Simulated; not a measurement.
# The cost of calculations on CF3NSi

CF3NSi (SMILES N#[Si]C(F)(F)F) has 6 atoms, and is taken here as neutral and with spin multiplicity 1. A run at the r²SCAN-D4/def2-SVP level (88 basis functions) finished in 1.4 s, on 2 threads of an Arm Neoverse V2. Every run below took under ten seconds.

Neighbour distances: Si–N 1.55 Å, Si–C 1.96 Å, C–F 1.35 Å. Single points, run with an electronic-structure code. Each run used 2 threads of an Arm Neoverse V2.
- r²SCAN-D4 (def2-SVP, 88 functions; no search from other starts): 1.4 s; energy −681.14903 hartree, HOMO–LUMO gap 3.62 eV
- HF (STO-3G, 34 functions): 0.14 s; energy −670.68564 hartree

No cost ratio is given, since the runs differ in settings.

The r²SCAN-D4/def2-SVP run was launched with `dft run input.yaml --threads 2 --pin off --max-ram 5220MiB --events-out events.jsonl --progress --plain --runs-dir runs`.

Each time is the wall time of a single run on a shared host, where other jobs can slow it. The times of the program are those of a development build of December 2026. Unless noted, its times include a search for a lower state from other starts. The results hold for the settings shown, and need not be converged.
